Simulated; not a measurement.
B3H: results and run times by method

B3H has 4 atoms, and is taken here as neutral and with spin multiplicity 5, which need not be its ground state. A run at the CCSDT(Q)/cc-pVTZ level (104 basis functions) needed 35 s, on one NVIDIA H100 GPU and 2 threads of an AMD EPYC 7R13 (Zen 3). Every run below took under a minute.

Neighbour distances: B–B 1.55 to 1.85 Å, B–H 1.18 Å. Single points, run with an electronic-structure code.

Method    Basis                       Energy (hartree)  Correlation energy (hartree)  Wall time  Hardware                                            Notes
PBE       cc-pVTZ (104 functions)     −74.71253         –                             12 s       1 × NVIDIA H100 + 2 threads, AMD EPYC 7R13 (Zen 3)  unrestricted
r²SCAN    cc-pVTZ (104 functions)     −74.79753         –                             4.3 s      1 × NVIDIA H100 + 2 threads, AMD EPYC 7R13 (Zen 3)  unrestricted
HF        cc-pVTZ (104 functions)     −74.37982         –                             2.0 s      1 thread, AMD EPYC 7R13 (Zen 3)                     unrestricted
B3LYP     cc-pVTZ (104 functions)     −74.84471         –                             7.0 s      1 × NVIDIA H100 + 2 threads, AMD EPYC 7R13 (Zen 3)  unrestricted
PBE0      cc-pVTZ (104 functions)     −74.73167         –                             8.0 s      1 × NVIDIA H100 + 2 threads, AMD EPYC 7R13 (Zen 3)  unrestricted
ωB97M-V   cc-pVTZ (104 functions)     −74.79228         –                             11 s       1 × NVIDIA H100 + 2 threads, AMD EPYC 7R13 (Zen 3)  unrestricted
B2PLYP    cc-pVTZ (104 functions)     −74.75153         –                             6.0 s      1 × NVIDIA H100 + 2 threads, AMD EPYC 7R13 (Zen 3)  3 frozen orbitals; unrestricted
MP2       cc-pVDZ (47 functions)      −74.53042         −0.16918                      0.42 s     1 thread, Arm Neoverse V2                           no frozen orbitals; restricted open-shell; no search from other starts
RPA@PBE   cc-pVTZ (104 functions)     −74.77755         −0.41878                      8.5 s      1 × NVIDIA H100 + 2 threads, AMD EPYC 7R13 (Zen 3)  3 frozen orbitals; unrestricted
CCSD(T)   cc-pVTZ (104 functions)     −74.62313         −0.24332                      15 s       1 × NVIDIA H100 + 2 threads, AMD EPYC 7R13 (Zen 3)  3 frozen orbitals; unrestricted
CCSD(T)   def2-QZVPP (201 functions)  −74.63899         −0.25439                      25 s       4 threads, Arm Neoverse V2                          3 frozen orbitals; unrestricted
CCSDT(Q)  cc-pVTZ (104 functions)     −74.62563         −0.24581                      35 s       1 × NVIDIA H100 + 2 threads, AMD EPYC 7R13 (Zen 3)  3 frozen orbitals; unrestricted

No ratio to PBE/cc-pVTZ is drawn for the higher levels, because of different hardware or settings or searches for a lower state. CCSDT(Q)/cc-pVTZ lies 2.50 millihartree below CCSD(T)/cc-pVTZ.

The CCSDT(Q)/cc-pVTZ run was launched with:
    dft run in.yaml --threads 2 --pin off --events-out ev --progress --plain --max-ram 24576MiB --backend cuda --devices 0, --max-vram 18GiB

Times are wall-clock times, each measured once on a shared host, where other jobs can slow it. Other jobs may have used the GPU too. The times of the program are those of a development build of December 2026. Unless noted, its times include a search for a lower state from other starts. Results belong to these settings; their convergence is not shown here.
